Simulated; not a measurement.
# What r²SCAN and PBE0 cost for MgSiHO3

MgSiHO3 has 6 atoms, and is taken here with a charge of +1 and with spin multiplicity 3, which need not be its ground state. A run at the PBE0/def2-TZVPD level (207 basis functions) finished in 2.0 min, on 1 thread of an AMD EPYC (Zen 3).

Neighbour distances: Mg–Si 2.45 Å, Si–O 1.59 to 1.60 Å, Mg–O 1.95 Å, O–H 0.97 Å. Single point, run with an electronic-structure code. Settings: def2-TZVPD (207 functions); unrestricted. PBE0 took 2.0 min on 1 thread of an AMD EPYC (Zen 3). Result: energy −715.25912 hartree.

Another geometry was used too. Neighbour distances: Mg–Si 2.46 Å, Si–O 1.56 to 1.59 Å, Mg–O 1.92 to 1.94 Å, O–H 0.97 Å. Single point, computed with an electronic-structure code. Settings: def2-SVP (83 functions); unrestricted; no search from other starts. r²SCAN-D4 took 14 s on 1 thread of an AMD EPYC (Zen 3). Result: energy −715.10618 hartree.

The PBE0/def2-TZVPD run was launched with `dft run input.yaml --threads 1 --pin off --max-ram 2610MiB --events-out events.jsonl --progress --plain --runs-dir runs`.

Times are wall-clock times, each measured once on a shared host, where other jobs can slow it. The times of the program are those of a development build of December 2026. Unless noted, its times include a search for a lower state from other starts. The results hold for the settings shown, and need not be converged.
